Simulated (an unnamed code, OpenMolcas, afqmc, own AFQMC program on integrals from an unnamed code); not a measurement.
# What PBE and CCSDTQ cost for BH2O

BH2O has 4 atoms, and is taken here with a charge of +1 and with spin multiplicity 1. A run at the CCSDTQ/cc-pVDZ level (38 basis functions) finished in 7.0 s in the unnamed code, on one NVIDIA H100 GPU and 1 thread of an AMD EPYC 7R13 (Zen 3).

Neighbour distances: B–O 1.28 Å, B–H 1.21 Å. Single points, computed with the unnamed code.

| Method | Basis | Energy (hartree) | Correlation energy (hartree) | Wall time | Hardware | Notes |
| --- | --- | --- | --- | --- | --- | --- |
| PBE | cc-pVDZ (38 functions) | −100.69054 | – | 1.3 s | 1 thread, Intel Xeon at 2.6 GHz | unrestricted |
| revPBE | cc-pVDZ (38 functions) | −100.78777 | – | 1.2 s | 1 thread, Intel Xeon at 2.6 GHz | unrestricted |
| B97M-V | cc-pVDZ (38 functions) | −100.79093 | – | 4.2 s | 1 thread, Intel Xeon at 2.6 GHz | unrestricted |
| r²SCAN | cc-pVDZ (38 functions) | −100.74764 | – | 6.5 s | 1 thread, Intel Xeon at 2.6 GHz | unrestricted |
| HF | cc-pVDZ (38 functions) | −100.26551 | – | 0.63 s | 1 thread, Intel Xeon at 2.6 GHz | unrestricted |
| B3LYP | cc-pVDZ (38 functions) | −100.80599 | – | 2.3 s | 1 thread, Intel Xeon at 2.6 GHz | unrestricted |
| PBE0 | cc-pVDZ (38 functions) | −100.67772 | – | 2.7 s | 1 thread, Intel Xeon at 2.6 GHz | unrestricted |
| ωB97M-V | cc-pVDZ (38 functions) | −100.75824 | – | 4.3 s | 1 thread, Intel Xeon at 2.6 GHz | unrestricted |
| B2PLYP | cc-pVDZ (38 functions) | −100.69866 | – | 3.4 s | 1 thread, Intel Xeon at 2.6 GHz | 2 frozen orbitals; unrestricted |
| RPA@PBE | cc-pVDZ (38 functions) | −100.67681 | −0.47862 | 2.3 s | 1 thread, Intel Xeon at 2.6 GHz | 2 frozen orbitals; unrestricted |
| CCSD(T) | cc-pVDZ (38 functions) | −100.54482 | −0.27931 | 3.2 s | 1 thread, Intel Xeon at 2.6 GHz | 2 frozen orbitals; unrestricted |
| CCSD(T) | cc-pVTZ (88 functions) | −100.63364 | −0.33701 | 5.5 s | 1 × NVIDIA H100 + 2 threads, AMD EPYC 7R13 (Zen 3) | 2 frozen orbitals; unrestricted |
| CCSDT(Q) | cc-pVDZ (38 functions) | −100.55188 | −0.31722 | 3.2 s | 1 thread, Intel Xeon at 2.6 GHz | 2 frozen orbitals |
| CCSDTQ | cc-pVDZ (38 functions) | −100.55144 | −0.31678 | 7.0 s | 1 × NVIDIA H100 + 1 thread, AMD EPYC 7R13 (Zen 3) | 2 frozen orbitals |
| full CI | STO-3G (12 functions) | −99.12525 | – | 0.69 s | 1 thread, Intel Xeon at 2.6 GHz | 2 frozen orbitals; also forces |

No ratio to PBE/cc-pVDZ is drawn for the higher levels, because of different hardware or settings or searches for a lower state. ⟨S²⟩ of the unrestricted determinant reaches 0.79, against 0.00 for a pure spin state. The T1 diagnostic reaches 0.092, so coupled cluster is less dependable here than usual.

The geometry is the same as above. Single point, run with afqmc (an in-house AFQMC program). Settings: cc-pVDZ (38 functions); unrestricted; 10 correlated electrons; integrals made beforehand. AFQMC/CISD (phaseless, with the CISD trial state; statistical error 0.17 millihartree) result: energy −100.54941 hartree.

Neighbour distances: B–O 1.28 Å, B–H 1.21 Å. Single points, computed with OpenMolcas 26.06. Settings: STO-3G (12 functions). Each one ran with 1 thread of an Arm Neoverse V2.

| Method | Energy (hartree) | Correlation energy (hartree) | HOMO–LUMO gap (eV) | Notes |
| --- | --- | --- | --- | --- |
| PBE | −99.39385 | – | 1.97 |  |
| r²SCAN | −99.46256 | – | 2.43 |  |
| HF | −98.97496 | – | 14.30 |  |
| B3LYP | −99.50420 | – | 4.48 |  |
| B2PLYP | −99.36981 | – | – | 2 frozen orbitals |
| MP2 | −99.07249 | −0.09753 | – | 2 frozen orbitals |
| CISD | −99.10603 | −0.13107 | – | 2 frozen orbitals |
| CCSD(T) | −99.12294 | −0.14798 | – | 2 frozen orbitals |

MP2 gives 66 % of the correlation energy of CCSD(T).

The CCSDTQ/cc-pVDZ run was launched with `dft run in.yaml --threads 1 --pin off --events-out ev --progress --plain --max-ram 16896MiB --backend cuda --devices 0, --max-vram 18GiB`.

Each time is the wall time of a single run on a shared host, where other jobs can slow it. Other jobs may have used the GPU too. The unnamed code was a development build of December 2026, and later builds may differ in speed. Unless noted, its times include a search for a lower state from other starts. Results belong to these settings; their convergence is not shown here.
